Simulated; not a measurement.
# What PBE and PBE0 cost for C3H11NO

C3H11NO (SMILES CNC.CO) has 16 atoms, and is taken here as neutral and with spin multiplicity 1. A geometry optimisation at the PBE0-D4/def2-TZVP level (221 basis functions) needed 3.7 min, on 4 threads of an AMD EPYC (Zen 3).

Neighbour distances at the start include: C–O 1.40 Å, C–N 1.46 Å, O–H 1.00 Å, N–H 1.03 Å. No bond of normal length joins C2H7N and CH4O, which come within 1.80 Å. Geometry optimisations, run with an electronic-structure code.
- PBE-D4 (def2-SVP, 125 functions): 12 s on 4 threads of an Arm Neoverse V1; energy −250.38782 hartree, dipole 3.32 D
- HF (6-31G*, 97 functions): 10 s on 4 threads of an Arm Neoverse V1; energy −249.28442 hartree, dipole 3.15 D
- PBE0-D4 (def2-TZVP, 221 functions): 3.7 min on 4 threads of an AMD EPYC (Zen 3); energy −250.70379 hartree, dipole 3.31 D

No ratio to PBE-D4/def2-SVP is drawn for PBE0-D4/def2-TZVP, since the runs differ in hardware and settings.

The PBE0-D4/def2-TZVP run was launched with `dft run input.yaml --threads 4 --pin off --max-ram 10240MiB --backend cpu --events-out ev --progress --plain --runs-dir out`.

Each time is the wall time of a single run on a host shared with other jobs, which makes it rough. The times of the program are those of a development build of December 2026. Unless noted, its times include a search for a lower state from other starts. Results belong to these settings; their convergence is not shown here.
